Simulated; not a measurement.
# CHNSi2: results and run times by method

CHNSi2 (SMILES N#[Si]C#[SiH]) has 5 atoms, and is taken here as neutral and with spin multiplicity 1. A run at the r²SCAN-D4/def2-SVP level (69 basis functions) took 0.84 s, on 1 thread of an Intel Xeon 6975P-C (Granite Rapids). Every run below took under ten seconds.

Neighbour distances: Si–N 1.56 Å, Si–C 1.70 to 1.83 Å, Si–H 1.45 Å. Single points, run with an electronic-structure code. Each one ran with 1 thread of an Intel Xeon 6975P-C (Granite Rapids).

| Method | Basis | Energy (hartree) | HOMO–LUMO gap (eV) | Wall time | Notes |
| --- | --- | --- | --- | --- | --- |
| r²SCAN-D4 | def2-SVP (69 functions) | −671.83048 | 2.10 | 0.84 s | no search from other starts |
| HF | STO-3G (29 functions) | −662.51459 | – | 0.14 s |  |

No ratio is drawn from the two times, since the runs differ in settings.

The r²SCAN-D4/def2-SVP run was launched with `dft run input.yaml --threads 1 --pin off --max-ram 2610MiB --events-out events.jsonl --progress --plain --runs-dir runs`.

Each time is the wall time of a single run on a shared host, where other jobs can slow it. The program was a development build of December 2026, and later builds may differ in speed. Unless noted, its times include a search for a lower state from other starts. Results belong to these settings; their convergence is not shown here.
